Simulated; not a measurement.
# InGaNH3S: results and run times by method

InGaNH3S has 7 atoms, and is taken here as neutral and with spin multiplicity 1. A run at the r²SCAN-D4/def2-SVP level (105 basis functions) took 1.2 s, on 2 threads of an Intel Xeon 6975P-C (Granite Rapids). Every run below took under ten seconds.

Neighbour distances include: In–S 2.65 Å, In–N 2.42 Å, Ga–S 2.28 Å, Ga–N 1.95 Å. Single points, run with an electronic-structure code. Each run used 2 threads of an Intel Xeon 6975P-C (Granite Rapids).
- r²SCAN-D4 (def2-SVP, 105 functions; no search from other starts; core potential): 1.2 s; energy −2569.36662 hartree, HOMO–LUMO gap 3.51 eV
- HF (STO-3G, 62 functions): 0.59 s; energy −8032.44545 hartree

No cost ratio is given, since the runs differ in settings.

The r²SCAN-D4/def2-SVP run was launched with `dft run input.yaml --threads 2 --pin off --max-ram 4350MiB --events-out events.jsonl --progress --plain --runs-dir runs`.

Times are wall-clock times, each measured once on a host shared with other jobs, which makes it rough. The times of the program are those of a development build of December 2026. Unless noted, its times include a search for a lower state from other starts. Results belong to these settings; their convergence is not shown here.
